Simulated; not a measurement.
# Timings for GdIrSi3: PBE, r²SCAN and more

The system is a crystal of composition GdIrSi3. A relaxation of cell and atoms at the r²SCAN level (5 atoms, 10×10×10 k mesh) finished in 1.8 min, on 8 threads of an Arm Neoverse V2.

Starting cell: 5 atoms, space group I4mm, edges of 5.765 Å, angles of 137°, 137° and 62.4°, 17.61 Å³ per atom. Relaxations of cell and atoms, run with an electronic-structure code. Further output: populations and fields on a grid. Settings: a 10×10×10 k mesh; spin-polarised. Each one ran with 8 threads of an Arm Neoverse V2.
- PBE (plane waves to 420 eV with PAW): 62 s; relaxed volume 17.43 Å³/atom, no gap, net moment 6.84 μB
- PBEsol (plane waves to 420 eV with PAW): 66 s; relaxed volume 16.93 Å³/atom, no gap, net moment 6.84 μB
- r²SCAN (plane waves to 500 eV with PAW): 1.8 min; relaxed volume 17.20 Å³/atom, no gap, net moment 6.94 μB

No ratio to PBE is drawn for r²SCAN, since the runs differ in settings.

The r²SCAN run was launched with `dft run input.yaml --threads 8 --pin off --max-ram 14336MiB --backend cpu --events-out ev --progress --plain --runs-dir out`.

Times are wall-clock times, each measured once on a shared host, where other jobs can slow it. The program was a development build of December 2026, and later builds may differ in speed. Some runs may not have reached the lowest state. The results hold for the settings shown, and need not be converged.
